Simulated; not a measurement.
# The cost of calculations on NaSiH3

NaSiH3 has 5 atoms, and is taken here as neutral and with spin multiplicity 1. A run at the CCSD(T)/def2-TZVPP level (116 basis functions) took 4.1 s, on 2 threads of an Arm Neoverse V1. Every run below took under ten seconds.

Neighbour distances: Na–Si 2.75 Å, Si–H 1.50 Å. Single points, run with an electronic-structure code. Settings: def2-TZVPP (116 functions). Each one ran with 2 threads of an Arm Neoverse V1.
- PBE-D4: 1.1 s; energy −453.30411 hartree
- r²SCAN-D4: 2.6 s; energy −453.51312 hartree
- B3LYP-D4: 1.9 s; energy −453.62024 hartree
- PBE0-D4: 1.9 s; energy −453.34856 hartree, HOMO–LUMO gap 3.60 eV
- ωB97M-V: 6.0 s; energy −453.52401 hartree
- CCSD(T) (6 frozen orbitals): 4.1 s; energy −452.87030 hartree, correlation energy −0.35408 hartree

On like hardware and at like settings, r²SCAN-D4 took about 2.3 times as long as PBE-D4, ωB97M-V about 5.2 times and CCSD(T) about 3.5 times.

The CCSD(T) run was launched with `dft run in.yaml --threads 2 --pin off --events-out ev --progress --plain --max-ram 4352MiB`.

Each time is the wall time of a single run on a host shared with other jobs, which makes it rough. The program was a development build of December 2026, and later builds may differ in speed. Unless noted, its times include a search for a lower state from other starts. Results belong to these settings; their convergence is not shown here.
